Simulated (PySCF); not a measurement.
# How long does B3LYP take for C5H7F?

C5H7F (SMILES CC1=CC1CF) has 13 atoms, and is taken here as neutral and with spin multiplicity 1. An NMR calculation at the B3LYP/pcSseg-1 level (137 basis functions) needed 7.4 s in PySCF, on 1 thread of an Intel Xeon 6975P-C (Granite Rapids). Every run below took under a minute.

Neighbour distances: C–F 1.38 Å, C–C 1.30 to 1.50 Å, C–H 1.09 to 1.10 Å. NMR calculations, run with PySCF 2.14.0 (with in-house routines). Settings: pcSseg-1 (137 functions); density fitting. Each run used 1 thread of an Intel Xeon 6975P-C (Granite Rapids).

| Method | Mean C shielding (ppm) | Mean H shielding (ppm) | HOMO–LUMO gap (eV) | Wall time |
| --- | --- | --- | --- | --- |
| KT2 | 111.0 | 27.77 | 5.12 | 11 s |
| PBE | 104.7 | 27.79 | 5.07 | 12 s |
| B3LYP | 103.9 | 28.00 | 6.87 | 7.4 s |
| PBE0 | 109.7 | 27.89 | 7.32 | 7.2 s |
| mPW1PW91 | 108.9 | 27.94 | 7.33 | 8.2 s |

With matching settings and hardware, PBE0 took about 0.63 times as long as PBE. A ratio under one can come from fewer iterations or a quieter host.

Each time is the wall time of a single run on a shared host, where other jobs can slow it. Results belong to these settings; their convergence is not shown here.
